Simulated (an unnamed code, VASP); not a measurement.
# NaScI4: results and run times by method

The system is a crystal of composition NaScI4. A relaxation of cell and atoms at the r²SCAN+rVV10 level (6 atoms, 4×4×6 k mesh) finished in 1.9 h in VASP, with 1 MPI rank on an AMD EPYC (Zen 5).

Starting cell: 6 atoms, space group Cmmm, edges of 7.281, 7.281 and 4.283 Å, angles of 90°, 90° and 93.3°, 37.79 Å³ per atom. Relaxation of cell and atoms, run with VASP 6.6.1. Settings: plane waves to 550 eV with PAW (I, Na_pv, Sc_sv); a 4×4×6 k mesh; no spin polarisation. r²SCAN+rVV10 took 1.9 h with 1 MPI rank on an AMD EPYC (Zen 5). Result: relaxed volume 37.73 Å³/atom, gap 1.74 eV.

The time of r²SCAN+rVV10 includes a first relaxation with PBE, which took 26 min.

Starting cell: 6 atoms, space group Cmmm, edges of 7.114, 7.114 and 4.766 Å, angles of 90°, 90° and 91.4°, 40.19 Å³ per atom. Relaxation of cell and atoms, computed with the unnamed code. Settings: plane waves to 420 eV with PAW; a 4×4×4 k mesh; no spin polarisation; PBEsol. Result: relaxed volume 37.79 Å³/atom, gap 1.45 eV.

Each step of the r²SCAN+rVV10 run was launched with `mpirun -np 1 vasp_std > vasp.out`.

Each time is the wall time of a single run on a shared host, where other jobs can slow it. Gaps are read on the k mesh, which can miss the band edges. Results belong to these settings; their convergence is not shown here.
